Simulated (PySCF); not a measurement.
# Timings for KSiAsH5: ωB97X and PBE0

KSiAsH5 has 8 atoms, and is taken here with a charge of +1 and with spin multiplicity 1. An NMR calculation at the PBE0/pcSseg-1 level (128 basis functions) finished in 5.6 s in PySCF, on 1 thread of an Arm Neoverse V2. Every run below took under ten seconds.

Neighbour distances: K–As 3.37 Å, Si–As 2.38 Å, As–H 1.52 Å, Si–H 1.49 Å. NMR calculation, computed with PySCF 2.14.0 (with in-house routines). Settings: pcSseg-1 (128 functions); density fitting. PBE0 took 5.6 s on 1 thread of an Arm Neoverse V2. Result: mean H shielding 27.48 ppm, HOMO–LUMO gap 6.54 eV.

The geometry is the same as above. Single point, computed with PySCF 2.14.0 (with in-house routines). Settings: def2-TZVPD (178 functions); density fitting. ωB97X-D3(BJ) took 5.3 s on 1 thread of an Arm Neoverse V2. Result: energy −3128.12639 hartree, HOMO–LUMO gap 9.96 eV.

Each time is the wall time of a single run on a shared host, where other jobs can slow it. The results hold for the settings shown, and need not be converged.
